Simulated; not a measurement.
The cost of calculations on C7H14

C7H14 (SMILES C=C(C)CC(C)C) has 21 atoms, and is taken here as neutral and with spin multiplicity 1. A run at the CCSD(T)/def2-TZVPP level (413 basis functions) finished in 30 s, on one NVIDIA H100 GPU and 2 threads of an AMD EPYC 7R13 (Zen 3). Every run below took under a minute.

Neighbour distances: C–C 1.33 to 1.53 Å, C–H 1.08 to 1.10 Å. Single points, run with an electronic-structure code. Hardware for each run: one NVIDIA H100 GPU and 2 threads of an AMD EPYC 7R13 (Zen 3).

Method        Basis                       Energy (hartree)  Correlation energy (hartree)  HOMO–LUMO gap (eV)  Dipole (D)  Wall time  Notes
LDA           def2-TZVPP (413 functions)  −272.63974        –                             5.18                –           3.5 s
revPBE-D4     def2-TZVPP (413 functions)  −275.22603        –                             5.27                –           3.2 s
B97M-V        def2-TZVPP (413 functions)  −275.27566        –                             5.73                –           6.5 s
r²SCAN-D4     def2-TZVPP (413 functions)  −275.09021        –                             5.68                0.47        4.6 s      also forces
CAM-B3LYP-D4  def2-TZVPP (413 functions)  −275.11130        –                             9.78                –           6.0 s
HSE06-D4      def2-TZVPP (413 functions)  −274.91238        –                             6.58                –           6.0 s
PBE0-D4       def2-TZVPP (413 functions)  −274.93125        –                             7.36                –           6.0 s
PBE-QIDH      def2-TZVPP (413 functions)  −274.88224        –                             –                   –           5.5 s      7 frozen orbitals
MP2           def2-QZVPP (819 functions)  −274.61294        −1.28666                      –                   –           8.0 s      7 frozen orbitals
RPA@PBE       def2-TZVPP (413 functions)  −275.28489        −2.03580                      –                   –           5.5 s      7 frozen orbitals
CCSD(T)       def2-TZVPP (413 functions)  −274.65083        −1.33728                      –                   –           30 s       7 frozen orbitals

No ratio to LDA/def2-TZVPP is drawn for the higher levels, because of different settings or a GPU on a shared host.

The CCSD(T)/def2-TZVPP run was launched with:
    dft run in.yaml --threads 2 --pin off --events-out ev --progress --plain --max-ram 32768MiB --backend cuda --devices 0, --max-vram 18GiB

Times are wall-clock times, each measured once on a host shared with other jobs, which makes it rough. Other jobs may have used the GPU too. The times of the program are those of a development build of December 2026. Unless noted, its times include a search for a lower state from other starts. The results hold for the settings shown, and need not be converged.
